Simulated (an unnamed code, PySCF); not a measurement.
Si2NH4F3 at 11 levels of theory: results, times and hardware

Si2NH4F3 has 10 atoms, and is taken here as neutral and with spin multiplicity 1. A run at the CCSD(T)/def2-QZVPP level (474 basis functions) finished in 57 s in the unnamed code, on one NVIDIA H100 GPU and 2 threads of an AMD EPYC 7R13 (Zen 3).

Neighbour distances: Si–F 1.60 Å, Si–N 1.69 to 1.76 Å, Si–H 1.49 Å, N–H 1.02 Å. Single points, computed with the unnamed code.

Method     Basis                       Energy (hartree)  Dipole (D)  Wall time  Hardware                                            Notes
LDA        def2-TZVPP                  −931.44005        2.60        0.71 s     8 threads, Intel Xeon 6975P-C (Granite Rapids)      also forces
PBE-D4     def2-TZVPP                  −935.47197        2.50        0.94 s     8 threads, Intel Xeon 6975P-C (Granite Rapids)      also forces
B97M-V     def2-TZVPP                  −935.85947        2.47        2.5 s      8 threads, Intel Xeon 6975P-C (Granite Rapids)      also forces
r²SCAN-D4  def2-TZVPP                  −935.92528        2.55        1.5 s      8 threads, Intel Xeon 6975P-C (Granite Rapids)      also forces
B3LYP-D4   def2-TZVPP                  −936.18232        2.61        1.5 s      8 threads, Intel Xeon 6975P-C (Granite Rapids)      also forces
PBE0-D4    def2-TZVPP                  −935.53388        2.63        1.7 s      8 threads, Intel Xeon 6975P-C (Granite Rapids)      also forces
ωB97M-V    def2-TZVPP                  −935.99645        2.59        3.1 s      8 threads, Intel Xeon 6975P-C (Granite Rapids)      also forces
B2PLYP     def2-TZVPP                  −935.69291        –           2.0 s      8 threads, Intel Xeon 6975P-C (Granite Rapids)
MP2        def2-TZVPP                  −934.62463        –           1.5 s      8 threads, Intel Xeon 6975P-C (Granite Rapids)
CCSD(T)    def2-TZVPP                  −934.68966        –           31 s       8 threads, Intel Xeon 6975P-C (Granite Rapids)
CCSD(T)    def2-QZVPP (474 functions)  −934.82987        –           57 s       1 × NVIDIA H100 + 2 threads, AMD EPYC 7R13 (Zen 3)

With matching settings and hardware, MP2/def2-TZVPP took about 0.74 times as long as B2PLYP/def2-TZVPP, and CCSD(T)/def2-TZVPP about 16 times. A ratio under one can come from fewer iterations or a quieter host. No ratio to B2PLYP/def2-TZVPP is drawn for CCSD(T)/def2-QZVPP, since the runs differ in hardware and settings.

Another geometry was used too. Neighbour distances: Si–F 1.57 to 1.58 Å, Si–N 1.68 to 1.74 Å, Si–H 1.48 Å, N–H 1.01 Å. Single points, computed with PySCF 2.14.0. Settings: density fitting. Each run used 4 threads of an Intel Xeon Platinum 8375C (Ice Lake).

Method     Basis                       Energy (hartree)  Correlation energy (hartree)  HOMO–LUMO gap (eV)  Dipole (D)  Notes
PBE-D4     def2-TZVPP (264 functions)  −935.47114        –                             6.02                2.33
r²SCAN-D4  def2-TZVPP (264 functions)  −935.92684        –                             6.84                2.38
PBE0-D4    def2-TZVPP (264 functions)  −935.53562        –                             8.32                2.45
PBE-QIDH   def2-TZVPP (264 functions)  −935.32897        –                             –                   –           14 frozen orbitals
MP2        def2-TZVPP (264 functions)  −934.62552        −1.18893                      –                   –           14 frozen orbitals
CCSD(T)    def2-SVP (112 functions)    −933.70897        −0.95930                      –                   –           14 frozen orbitals

The CCSD(T)/def2-SVP run was launched with:
    python input.py

Each time is the wall time of a single run on a shared host, where other jobs can slow it. Other jobs may have used the GPU too. The unnamed code was a development build of December 2026, and later builds may differ in speed. Unless noted, its times include a search for a lower state from other starts. The results hold for the settings shown, and need not be converged.
